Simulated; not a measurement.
# C2H6B2O2: results and run times by method

C2H6B2O2 (SMILES BBOC(C)=O) has 12 atoms, and is taken here as neutral and with spin multiplicity 1. A geometry optimisation at the B3LYP-D4/STO-3G level (36 basis functions) needed 75 s, on 1 thread of an Arm Neoverse V1. Every run below took under five minutes.

Neighbour distances at the start include: C–O 1.33 Å, B–O 1.50 Å, C–C 1.47 Å, B–B 1.65 Å. Geometry optimisations, run with an electronic-structure code.
- PBE-D4 (def2-SVP, 114 functions): 20 s on 4 threads of an Arm Neoverse V2; energy −279.45849 hartree, dipole 4.51 D
- B3LYP-D4 (STO-3G, 36 functions): 75 s on 1 thread of an Arm Neoverse V1; energy −276.41163 hartree, dipole 4.66 D

No cost ratio is given, since the runs differ in hardware and settings.

The B3LYP-D4/STO-3G run was launched with `dft run input.yaml --threads 1 --pin off --max-ram 2048MiB --backend cpu --events-out ev --progress --plain --runs-dir out`.

Each time is the wall time of a single run on a shared host, where other jobs can slow it. The times of the program are those of a development build of December 2026. Unless noted, its times include a search for a lower state from other starts. The results hold for the settings shown, and need not be converged.
